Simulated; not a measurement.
Timings for Hf2Si2: PBE, CCSD(T) and more

Hf2Si2 has 4 atoms, and is taken here as neutral and with spin multiplicity 1. A run at the CCSD(T)/def2-TZVPP level (196 basis functions) finished in 30 s, on 4 threads of an Arm Neoverse V2, building on an earlier run. Every run below took under a minute.

Neighbour distances: Hf–Hf 2.85 Å, Hf–Si 2.52 Å. Single points, computed with an electronic-structure code. Settings: no search from other starts; core potential; started from an earlier run. Each one ran with 4 threads of an Arm Neoverse V2.

Method     Basis                       Energy (hartree)  Correlation energy (hartree)  HOMO–LUMO gap (eV)  Dipole (D)  Wall time  Notes
PBE-D4     def2-TZVP (154 functions)   −674.64335        –                             0.21                2.31        2.1 s      also forces
r²SCAN-D4  def2-TZVP (154 functions)   −674.85061        –                             0.52                –           3.9 s
PBE0-D4    def2-TZVP (154 functions)   −674.59858        –                             1.86                –           3.1 s
ωB97X-V    def2-TZVP (154 functions)   −674.65640        –                             5.51                –           22 s
B2PLYP     def2-TZVP (154 functions)   −674.40639        –                             –                   –           5.5 s      10 frozen orbitals
CCSD(T)    def2-TZVPP (196 functions)  −673.54247        −0.96305                      –                   –           30 s       10 frozen orbitals

No ratio to PBE-D4/def2-TZVP is drawn for the higher levels, since the runs differ in settings.

The CCSD(T)/def2-TZVPP run was launched with:
    dft run in.yaml --threads 4 --pin off --events-out ev --progress --plain --max-ram 3916MiB

Each time is the wall time of a single run on a host shared with other jobs, which makes it rough. The times of the program are those of a development build of December 2026. The results hold for the settings shown, and need not be converged.
